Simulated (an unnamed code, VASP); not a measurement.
What PBE and HSE06 cost for Sn3GeTe4

The system is a crystal of composition Sn3GeTe4. A run at the HSE06 level (8 atoms, 2×2×2 k mesh) finished in 2.7 min in the unnamed code, on one NVIDIA H100 GPU and 2 threads of an AMD EPYC 7R13 (Zen 3).

Cell: 8 atoms, space group Pm-3m, edges of 6.270 Å, angles of 90°, 30.81 Å³ per atom. Single points with forces, stress and bands on a path, run with the unnamed code. Settings: no spin polarisation.

Method  Basis        k mesh  Gap (eV)  Pressure (GPa)  Wall time  Hardware                                            Notes
PBE     PAW, 420 eV  4×4×4   0.12      0.9             13 s       2 threads, AMD EPYC 7R13 (Zen 3)                    also fields on a grid
r²SCAN  PAW, 500 eV  4×4×4   0.27      0.0             11 s       2 threads, AMD EPYC 7R13 (Zen 3)
HSE06   PAW, 420 eV  2×2×2   none      0.4             2.7 min    1 × NVIDIA H100 + 2 threads, AMD EPYC 7R13 (Zen 3)

No ratio to PBE is drawn for r²SCAN or HSE06, since the runs differ in hardware or settings.

The cell is the same as above. Single points, computed with VASP 6.6.1. Settings: no spin polarisation. Each one ran with 1 MPI rank on an AMD EPYC (Zen 5).

Method  Basis                         k mesh  Gap (eV)  Pressure (GPa)
PBE     PAW (Ge_d, Sn_d, Te), 500 eV  4×4×4   0.12      0.8
r²SCAN  PAW (Ge_d, Sn_d, Te), 550 eV  4×4×4   0.27      0.0
HSE06   PAW (Ge_d, Sn_d, Te), 410 eV  2×2×2   0.10      −0.1

Starting cell: 8 atoms, space group Pm-3m, edges of 6.309 Å, angles of 90°, 31.40 Å³ per atom. Relaxation of cell and atoms, computed with the unnamed code. Further output: fields on a grid. Settings: plane waves to 500 eV with PAW; a 4×4×4 k mesh; no spin polarisation. r²SCAN took 32 s on 2 threads of an AMD EPYC 7R13 (Zen 3). Result: relaxed volume 30.81 Å³/atom, gap 0.27 eV.

The r²SCAN (unnamed code, relaxation) run was launched with:
    dft run input.yaml --threads 2 --pin off --max-ram 29491MiB --backend cpu --events-out ev --progress --plain --runs-dir out

Each time is the wall time of a single run on a host shared with other jobs, which makes it rough. Other jobs may have used the GPU too. The unnamed code was a development build of December 2026, and later builds may differ in speed. Gaps are read on the k mesh, which can miss the band edges. The 2×2×2 mesh is coarse, and a denser one would cost more. The results hold for the settings shown, and need not be converged.
